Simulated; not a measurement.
What PBE and B3LYP cost for C3H8BNO

C3H8BNO (SMILES BC(N)C1CO1) has 14 atoms, and is taken here as neutral and with spin multiplicity 1. A geometry optimisation at the B3LYP-D4/def2-SVP level (124 basis functions) needed 1.9 min, on 2 threads of an Intel Xeon Platinum 8259CL (Cascade Lake). Every run below took under five minutes.

Neighbour distances at the start include: C–O 1.42 to 1.47 Å, C–N 1.44 Å, C–C 1.49 to 1.55 Å, B–C 1.61 Å. Geometry optimisations, run with an electronic-structure code. Settings: def2-SVP (124 functions).

Method    Energy (hartree)  Dipole (D)  Wall time  Hardware
PBE-D4    −273.35890        5.07        20 s       4 threads, Intel Xeon Platinum 8488C (Sapphire Rapids)
B3LYP-D4  −273.71199        5.05        1.9 min    2 threads, Intel Xeon Platinum 8259CL (Cascade Lake)

No ratio is drawn from the two times, since the runs differ in hardware and settings.

The B3LYP-D4 run was launched with:
    dft run input.yaml --threads 2 --pin off --max-ram 3072MiB --backend cpu --events-out ev --progress --plain --runs-dir out

Each time is the wall time of a single run on a shared host, where other jobs can slow it. The program was a development build of December 2026, and later builds may differ in speed. Unless noted, its times include a search for a lower state from other starts. Results belong to these settings; their convergence is not shown here.
